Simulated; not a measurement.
# Timings for Cs2Ir2B3Bi2: PBE and r²SCAN

The system is a crystal of composition Cs2Ir2B3Bi2. A run at the r²SCAN level (9 atoms, 6×6×2 k mesh) finished in 68 s, on 1 thread of an Intel Xeon at 2.5 GHz (Skylake/Cascade Lake). Every run below took under five minutes.

Cell: 9 atoms, space group P-3m1, edges of 4.965, 4.965 and 14.402 Å, angles of 90°, 90° and 120°, 34.16 Å³ per atom. Single points with forces and stress, computed with an electronic-structure code. Settings: a 6×6×2 k mesh; no spin polarisation. Each run used 1 thread of an Intel Xeon at 2.5 GHz (Skylake/Cascade Lake).
- PBE (plane waves to 420 eV with PAW): 32 s; no gap, pressure 0.0 GPa, largest force 0.014 eV/Å
- r²SCAN (plane waves to 500 eV with PAW): 68 s; no gap, pressure −0.9 GPa, largest force 0.542 eV/Å

No ratio is drawn from the two times, since the runs differ in settings.

The r²SCAN run was launched with `dft run input.yaml --threads 1 --pin off --max-ram 2560MiB --backend cpu --events-out ev --progress --plain --runs-dir out`.

Times are wall-clock times, each measured once on a host shared with other jobs, which makes it rough. The program was a development build of December 2026, and later builds may differ in speed. The results hold for the settings shown, and need not be converged.
